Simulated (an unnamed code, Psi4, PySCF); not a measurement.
# CH4SZn: results and run times by method

CH4SZn (SMILES C[S][ZnH]) has 7 atoms, and is taken here as neutral and with spin multiplicity 1. A run at the CCSD(T)/def2-TZVPP level (193 basis functions) needed 25 s in the unnamed code, on 4 threads of an Arm Neoverse V2.

Neighbour distances: Zn–S 2.17 Å, C–S 1.82 Å, Zn–H 1.53 Å, C–H 1.09 Å. Single points, computed with the unnamed code. Each one ran with 4 threads of an Arm Neoverse V2.

| Method | Basis | Energy (hartree) | Correlation energy (hartree) | HOMO–LUMO gap (eV) | Dipole (D) | Wall time | Notes |
| --- | --- | --- | --- | --- | --- | --- | --- |
| BLYP-D4 | def2-TZVPP (193 functions) | −2218.20937 | – | 3.77 | – | 1.0 s |  |
| revPBE-D4 | def2-TZVPP (193 functions) | −2217.95304 | – | 3.91 | – | 1.0 s |  |
| B97M-V | def2-TZVPP (193 functions) | −2217.68644 | – | 4.24 | – | 4.7 s |  |
| r²SCAN-D4 | def2-TZVPP (193 functions) | −2218.07557 | – | 4.42 | 1.45 | 2.6 s | also forces |
| CAM-B3LYP-D4 | def2-TZVPP (193 functions) | −2218.24286 | – | 7.87 | – | 1.8 s |  |
| HSE06-D4 | def2-TZVPP (193 functions) | −2217.69429 | – | 5.02 | – | 1.7 s |  |
| PBE0-D4 | def2-TZVPP (193 functions) | −2217.70630 | – | 5.78 | – | 1.5 s |  |
| B2PLYP | def2-TZVPP (193 functions) | −2217.69281 | – | – | – | 2.5 s | 15 frozen orbitals |
| MP2 | def2-QZVPP (347 functions) | −2216.55461 | −0.93087 | – | – | 7.0 s | 15 frozen orbitals |
| RPA@PBE | def2-TZVPP (193 functions) | −2216.76779 | −1.26117 | – | – | 2.1 s | 15 frozen orbitals |
| CCSD(T) | def2-TZVPP (193 functions) | −2216.45227 | −0.88343 | – | – | 25 s | 15 frozen orbitals |

With matching settings and hardware, B2PLYP/def2-TZVPP took about 2.5 times as long as BLYP-D4/def2-TZVPP, RPA@PBE/def2-TZVPP about 2.1 times and CCSD(T)/def2-TZVPP about 25 times. No ratio to BLYP-D4/def2-TZVPP is drawn for r²SCAN-D4/def2-TZVPP or MP2/def2-QZVPP, since the runs differ in settings.

Neighbour distances: Zn–S 2.17 Å, C–S 1.82 Å, Zn–H 1.53 Å, C–H 1.09 Å. Single points, run with PySCF 2.14.0. Settings: def2-TZVPP (193 functions). Hardware for each run: 1 thread of an Arm Neoverse V2.

| Method | Energy (hartree) | Correlation energy (hartree) | HOMO–LUMO gap (eV) | Dipole (D) | Notes |
| --- | --- | --- | --- | --- | --- |
| PBE-D4 | −2217.64846 | – | 3.87 | 1.37 |  |
| r²SCAN-D4 | −2218.07557 | – | 4.42 | 1.45 |  |
| B3LYP-D4 | −2218.22343 | – | 5.28 | 1.38 |  |
| MP2 | −2216.76586 | −1.19702 | – | – | 11 frozen orbitals |

No ratio to PBE-D4 is drawn for r²SCAN-D4, B3LYP-D4 or MP2, since the runs differ in settings.

Neighbour distances: Zn–S 2.17 Å, C–S 1.82 Å, Zn–H 1.53 Å, C–H 1.09 Å. Single points, computed with Psi4 1.11. Settings: density fitting. Each run used 2 threads of an Intel Xeon 6975P-C (Granite Rapids).

| Method | Basis | Energy (hartree) | Correlation energy (hartree) | HOMO–LUMO gap (eV) | Dipole (D) | Notes |
| --- | --- | --- | --- | --- | --- | --- |
| PBE-D4 | def2-TZVPP (193 functions) | −2217.64855 | – | 3.87 | 1.37 |  |
| r²SCAN-D4 | def2-TZVPP (193 functions) | −2218.07587 | – | 4.42 | 1.45 |  |
| ωB97M-V | def2-TZVPP (193 functions) | −2217.99325 | – | 9.42 | 1.38 |  |
| MP2 | def2-QZVPP (347 functions) | −2216.89160 | −1.26800 | – | – | 11 frozen orbitals; density fitting for correlation |
| CCSD(T) | def2-TZVPP (193 functions) | −2216.74966 | −1.18094 | – | – | 11 frozen orbitals; density fitting for correlation |

No ratio to PBE-D4/def2-TZVPP is drawn for the higher levels, since the runs differ in settings.

The CCSD(T)/def2-TZVPP (unnamed code) run was launched with `dft run in.yaml --threads 4 --pin off --events-out ev --progress --plain --max-ram 10444MiB`.

Each time is the wall time of a single run on a host shared with other jobs, which makes it rough. The times of the unnamed code are those of a development build of December 2026. Unless noted, its times include a search for a lower state from other starts. The results hold for the settings shown, and need not be converged.
